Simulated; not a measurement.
# The cost of calculations on CH4NS

CH4NS (SMILES N[CH]S) has 7 atoms, and is taken here as neutral and with spin multiplicity 2. A run at the CCSD(T)/def2-SVP level (66 basis functions) took 9.9 s, on 1 thread of an Intel Xeon at 2.5 GHz (Skylake/Cascade Lake). Every run below took under a minute.

Neighbour distances include: C–S 1.74 Å, C–N 1.38 Å, S–H 1.37 Å, N–H 1.01 to 1.02 Å. Single points, computed with an electronic-structure code. Settings: unrestricted. Each run used 1 thread of an Intel Xeon at 2.5 GHz (Skylake/Cascade Lake).
- MP2 (def2-TZVPP, 160 functions; 7 frozen orbitals): 10 s; energy −492.71967 hartree, correlation energy −0.53912 hartree
- CCSD(T) (def2-SVP, 66 functions; 7 frozen orbitals): 9.9 s; energy −492.40487 hartree, correlation energy −0.47536 hartree

No cost ratio is given, since the runs differ in settings.

Another geometry was used too. Neighbour distances include: C–S 1.70 Å, C–N 1.30 Å, S–H 1.36 Å, N–H 1.02 Å. Single point, computed with an electronic-structure code. Settings: def2-TZVPD (156 functions); unrestricted; no search from other starts. PBE0 took 11 s on 1 thread of an Intel Xeon at 2.5 GHz (Skylake/Cascade Lake). Result: energy −493.18492 hartree.

Another geometry was used too. Neighbour distances include: C–S 1.76 Å, C–N 1.37 Å, S–H 1.33 Å, N–H 1.01 Å. Single point, run with an electronic-structure code. Settings: def2-SVP (66 functions); unrestricted; no search from other starts. r²SCAN-D4 took 4.2 s on 1 thread of an Intel Xeon at 2.5 GHz (Skylake/Cascade Lake). Result: energy −493.11672 hartree.

The CCSD(T)/def2-SVP run was launched with `dft run input.yaml --threads 1 --pin off --max-ram 2610MiB --events-out events.jsonl --progress --plain --runs-dir runs`.

Times are wall-clock times, each measured once on a shared host, where other jobs can slow it. The program was a development build of December 2026, and later builds may differ in speed. Unless noted, its times include a search for a lower state from other starts. Results belong to these settings; their convergence is not shown here.
